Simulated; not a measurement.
# Timings for CH2ISi: PBE, CCSD(T) and more

CH2ISi has 5 atoms, and is taken here with a charge of −1 and with spin multiplicity 1. A run at the CCSD(T)/def2-TZVPPD level (178 basis functions) took 31 s, on 2 threads of an Arm Neoverse V1.

Neighbour distances: Si–C 1.64 Å, I–H 1.68 Å, C–H 1.08 Å. No bond of normal length joins CHSi and HI, which come within 3.00 Å. Single points, run with an electronic-structure code. Settings: def2-TZVPPD (178 functions); core potential. Each run used 2 threads of an Arm Neoverse V1.
- PBE-D4: 2.8 s; energy −626.27591 hartree
- r²SCAN-D4: 5.5 s; energy −626.54285 hartree
- B3LYP-D4: 4.4 s; energy −626.60766 hartree
- PBE0-D4: 3.8 s; energy −626.31979 hartree, HOMO–LUMO gap 3.94 eV
- ωB97M-V: 12 s; energy −626.41772 hartree
- CCSD(T) (10 frozen orbitals): 31 s; energy −625.37846 hartree, correlation energy −0.82810 hartree

On like hardware and at like settings, ωB97M-V took about 4.3 times as long as PBE-D4, and CCSD(T) about 11 times. No ratio to PBE-D4 is drawn for r²SCAN-D4, because of possibly different loads on the hosts.

The CCSD(T) run was launched with `dft run in.yaml --threads 2 --pin off --events-out ev --progress --plain --max-ram 4352MiB`.

Times are wall-clock times, each measured once on a shared host, where other jobs can slow it. The program was a development build of December 2026, and later builds may differ in speed. Unless noted, its times include a search for a lower state from other starts. The results hold for the settings shown, and need not be converged.
